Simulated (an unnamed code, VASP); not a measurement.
TiOCl: results and run times by method

The system is a crystal of composition TiOCl. A run at the HSE06 level (6 atoms, 6×6×4 k mesh) took 2.9 min in the unnamed code, on one NVIDIA H100 GPU and 2 threads of an AMD EPYC 7R13 (Zen 3).

Cell: 6 atoms, space group Pmmn, edges of 3.380, 3.790 and 8.030 Å, angles of 90°, 17.14 Å³ per atom. Single points with forces and stress, run with the unnamed code. Settings: no spin polarisation.

Method  Basis        k mesh  Gap (eV)  Pressure (GPa)  Largest force (eV/Å)  Wall time  Hardware                                                 Notes
PBE     PAW, 420 eV  8×7×4   none      2.2             1.672                 14 s       2 threads, Intel Xeon at 2.5 GHz (Skylake/Cascade Lake)  also fields on a grid
r²SCAN  PAW, 500 eV  7×6×3   none      0.0             1.619                 41 s       1 thread, Intel Xeon at 2.3 GHz                          also bands on a path
HSE06   PAW, 420 eV  6×6×4   none      −0.5            1.170                 2.9 min    1 × NVIDIA H100 + 2 threads, AMD EPYC 7R13 (Zen 3)       also bands on a path
PBE0    PAW, 420 eV  6×6×4   none      −0.6            1.170                 67 s       1 × NVIDIA H100 + 2 threads, AMD EPYC 7R13 (Zen 3)

No ratio to PBE is drawn for r²SCAN, HSE06 or PBE0, since the runs differ in hardware and settings. The forces show that the atoms are well away from equilibrium.

The starting cell is the same as above. Relaxations of cell and atoms, computed with the unnamed code. Settings: an 8×7×4 k mesh; no spin polarisation.

Method  Basis        Relaxed volume (Å³/atom)  Gap (eV)  Wall time  Hardware
PBE     PAW, 420 eV  18.56                     none      3.1 min    2 threads, Intel Xeon at 2.5 GHz (Skylake/Cascade Lake)
r²SCAN  PAW, 500 eV  16.86                     none      3.5 min    2 threads, Arm Neoverse V2

No cost ratio is given, since the runs differ in hardware and settings.

The cell is the same as at the start above. Single points with forces and stress, run with VASP 6.6.1. Settings: no spin polarisation.

Method    Basis                       k mesh  Gap (eV)  Pressure (GPa)  Largest force (eV/Å)  Notes
PBE+U     PAW (Cl, O, Ti_sv), 600 eV  8×8×4   none      7.3             1.762                 U = 4 eV on Ti
r²SCAN    PAW (Cl, O, Ti_sv), 660 eV  8×7×4   none      0.4             1.648
r²SCAN50  PAW (Cl, O, Ti_sv), 580 eV  5×4×2   none      −3.2            1.583

The forces show that the atoms are well away from equilibrium.

Each step of the r²SCAN50 run was launched with:
    mpirun -np 1 vasp_std > vasp.out

Times are wall-clock times, each measured once on a shared host, where other jobs can slow it. Other jobs may have used the GPU too. The times of the unnamed code are those of a development build of December 2026. Results belong to these settings; their convergence is not shown here.
